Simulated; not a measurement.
# SiN2H3F at 4 levels of theory: results, times and hardware

SiN2H3F has 7 atoms, and is taken here with a charge of +1 and with spin multiplicity 2. A run at the CCSD(T)/def2-SVP level (75 basis functions) needed 7.5 s, on 1 thread of an Intel Xeon 6975P-C (Granite Rapids).

Neighbour distances: Si–F 1.63 Å, Si–N 1.92 Å, N–N 1.31 Å, N–H 1.02 to 1.03 Å. Single points, run with an electronic-structure code. Settings: unrestricted. Hardware for each run: 1 thread of an Intel Xeon 6975P-C (Granite Rapids).
- PBE0 (def2-TZVPD, 184 functions; also forces): 6.9 s; energy −500.13595 hartree
- MP2 (def2-TZVPP, 177 functions; 8 frozen orbitals): 11 s; energy −499.61742 hartree, correlation energy −0.73578 hartree
- CCSD(T) (def2-SVP, 75 functions; 8 frozen orbitals): 7.5 s; energy −499.14541 hartree, correlation energy −0.62791 hartree

No ratio to PBE0/def2-TZVPD is drawn for MP2/def2-TZVPP or CCSD(T)/def2-SVP, since the runs differ in settings.

Another geometry was used too. Neighbour distances: Si–F 1.59 Å, Si–N 1.80 Å, N–N 1.33 Å, N–H 1.01 to 1.03 Å. Single point, run with an electronic-structure code. Settings: def2-SVP (75 functions); unrestricted; no search from other starts. r²SCAN-D4 took 1.8 s on 1 thread of an Intel Xeon 6975P-C (Granite Rapids). Result: energy −499.97667 hartree.

The CCSD(T)/def2-SVP run was launched with `dft run input.yaml --threads 1 --pin off --max-ram 2610MiB --events-out events.jsonl --progress --plain --runs-dir runs`.

Each time is the wall time of a single run on a host shared with other jobs, which makes it rough. The times of the program are those of a development build of December 2026. Unless noted, its times include a search for a lower state from other starts. The results hold for the settings shown, and need not be converged.
